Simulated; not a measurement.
# C2H9GaSSi at 3 levels of theory: results, times and hardware

C2H9GaSSi (SMILES [CH3][Ga]([SH])[CH2][SiH3]) has 14 atoms, and is taken here as neutral and with spin multiplicity 1. A run at the CCSD(T)/def2-SVP level (141 basis functions) needed 26 s, on 2 threads of an Intel Xeon Platinum 8375C (Ice Lake). Every run below took under a minute.

Neighbour distances include: Ga–S 2.23 Å, Ga–C 1.97 to 1.98 Å, Si–C 1.88 Å, S–H 1.35 Å. Single points, computed with an electronic-structure code. Each one ran with 2 threads of an Intel Xeon Platinum 8375C (Ice Lake).
- MP2 (def2-TZVPP, 320 functions; 21 frozen orbitals): 12 s; energy −2691.68766 hartree, correlation energy −0.89383 hartree
- CCSD(T) (def2-SVP, 141 functions; 21 frozen orbitals): 26 s; energy −2691.04027 hartree, correlation energy −0.82344 hartree

No cost ratio is given, since the runs differ in settings.

Another geometry was used too. Neighbour distances include: Ga–S 2.25 Å, Ga–C 2.04 to 2.05 Å, Si–C 1.90 Å, S–H 1.33 Å. Single point, computed with an electronic-structure code. Settings: def2-SVP (141 functions); no search from other starts. r²SCAN-D4 took 2.8 s on 2 threads of an Intel Xeon Platinum 8375C (Ice Lake). Result: energy −2693.57799 hartree, HOMO–LUMO gap 4.94 eV.

The CCSD(T)/def2-SVP run was launched with `dft run input.yaml --threads 2 --pin off --max-ram 5220MiB --events-out events.jsonl --progress --plain --runs-dir runs`.

Times are wall-clock times, each measured once on a host shared with other jobs, which makes it rough. The program was a development build of December 2026, and later builds may differ in speed. Unless noted, its times include a search for a lower state from other starts. The results hold for the settings shown, and need not be converged.
